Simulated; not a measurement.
# C4H12B2O: results and run times by method

C4H12B2O (SMILES BOBC(C)(C)C) has 19 atoms, and is taken here as neutral and with spin multiplicity 1. A run at the CCSD(T)/def2-SVP level (158 basis functions) needed 46 s, on 4 threads of an Arm Neoverse V1. Every run below took under a minute.

Neighbour distances include: B–O 1.34 Å, C–C 1.54 to 1.55 Å, B–C 1.59 Å, C–H 1.10 Å. Single points, run with an electronic-structure code. Each run used 4 threads of an Arm Neoverse V1.
- MP2 (def2-TZVPP, 385 functions; 7 frozen orbitals): 11 s; energy −284.01638 hartree, correlation energy −1.14127 hartree
- CCSD(T) (def2-SVP, 158 functions; 7 frozen orbitals): 46 s; energy −283.60623 hartree, correlation energy −1.04300 hartree

No cost ratio is given, since the runs differ in settings.

Another geometry was used too. Neighbour distances include: B–O 1.30 Å, C–C 1.53 to 1.54 Å, B–C 1.62 Å, C–H 1.09 Å. Single point, computed with an electronic-structure code. Settings: def2-SVP (158 functions); no search from other starts. r²SCAN-D4 took 2.1 s on 4 threads of an Arm Neoverse V1. Result: energy −284.25204 hartree.

The CCSD(T)/def2-SVP run was launched with `dft run input.yaml --threads 4 --pin off --max-ram 7830MiB --events-out events.jsonl --progress --plain --runs-dir runs`.

Times are wall-clock times, each measured once on a shared host, where other jobs can slow it. The program was a development build of December 2026, and later builds may differ in speed. Unless noted, its times include a search for a lower state from other starts. The results hold for the settings shown, and need not be converged.
